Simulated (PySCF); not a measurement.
C6H7N3O: results and run times by method

C6H7N3O (SMILES Cc1nnc(C=O)c(C)n1) has 17 atoms, and is taken here as neutral and with spin multiplicity 1. An NMR calculation at the PBE0/pcSseg-1 level (205 basis functions) needed 29 s in PySCF, on 1 thread of an Arm Neoverse V2.

Neighbour distances include: N–N 1.31 Å, C–O 1.20 Å, C–N 1.32 to 1.34 Å, C–C 1.42 to 1.49 Å. NMR calculations, computed with PySCF 2.14.0 (with in-house routines). Settings: pcSseg-1 (205 functions); density fitting. Each one ran with 1 thread of an Arm Neoverse V2.

Method    Mean C shielding (ppm)  Mean H shielding (ppm)  HOMO–LUMO gap (eV)  Wall time  Notes
PBE0      58.6                    27.10                   4.73                29 s       continuum solvent, methanol
mPW1PW91  59.2                    27.25                   4.59                29 s

No cost ratio is given, since the runs differ in settings.

Times are wall-clock times, each measured once on a shared host, where other jobs can slow it. The results hold for the settings shown, and need not be converged.
